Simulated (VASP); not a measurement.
# What PBE and r²SCAN cost for TbSe2

The system is a periodic cell of composition TbSe2. A run at the r²SCAN level (3 atoms, 6×3×6 shifted k mesh) finished in 39 min in VASP, with 1 MPI rank on an Intel Xeon.

Cell: 3 atoms, edges of 3.471, 7.108 and 3.479 Å, angles of 104.8°, 59.1° and 104.1°, 23.53 Å³ per atom. Single points with forces and stress, computed with VASP 6.6.1. Settings: a 6×3×6 shifted k mesh. Each run used 1 MPI rank on an Intel Xeon.
- PBE (plane waves to 600 eV with PAW (Se, Tb); spin-polarised; also populations and fields on a grid): 13 min; no gap, pressure 21.9 GPa, largest force 2.467 eV/Å, net moment 6.66 μB
- r²SCAN (plane waves to 800 eV with PAW (Se, Tb); no spin polarisation): 39 min; no gap, pressure 19.1 GPa, largest force 2.319 eV/Å

No ratio is drawn from the two times, since the runs differ in settings. The forces show that the atoms are well away from equilibrium. The time of r²SCAN includes a first step with PBE, which took 9.1 min.

Each step of the r²SCAN run was launched with `mpirun -np 1 vasp_std > vasp.out`.

Times are wall-clock times, each measured once on a host shared with other jobs, which makes it rough. Some runs may not have reached the lowest state. Results belong to these settings; their convergence is not shown here.
